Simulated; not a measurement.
Al2B6 at 3 levels of theory: results, times and hardware

Al2B6 has 8 atoms, and is taken here with a charge of −1 and with spin multiplicity 2. A run at the PBE0-D4/def2-TZVPD level (308 basis functions) took 43 s, on 4 threads of an AMD EPYC 9R45 (Zen 5). Every run below took under a minute.

Neighbour distances: Al–B 2.18 to 2.44 Å, B–B 1.58 to 2.07 Å. Single points, computed with an electronic-structure code. Settings: def2-TZVPD (308 functions); unrestricted; no search from other starts. Hardware for each run: 4 threads of an AMD EPYC 9R45 (Zen 5).

Method     Energy (hartree)  Wall time  Notes
PBE-D4     −633.39737        8.0 s      started from an earlier run
r²SCAN-D4  −633.72880        17 s       started from an earlier run
PBE0-D4    −633.44541        43 s

No ratio to PBE-D4 is drawn for r²SCAN-D4 or PBE0-D4, because of different settings or a start from an earlier run. The highest filled level lies above zero in at least one run, where the extra charge is then held only by the finite basis.

The PBE0-D4 run was launched with:
    dft run in.yaml --threads 4 --pin off --events-out ev --progress --plain --max-ram 4787MiB

Times are wall-clock times, each measured once on a shared host, where other jobs can slow it. The program was a development build of December 2026, and later builds may differ in speed. Results belong to these settings; their convergence is not shown here.
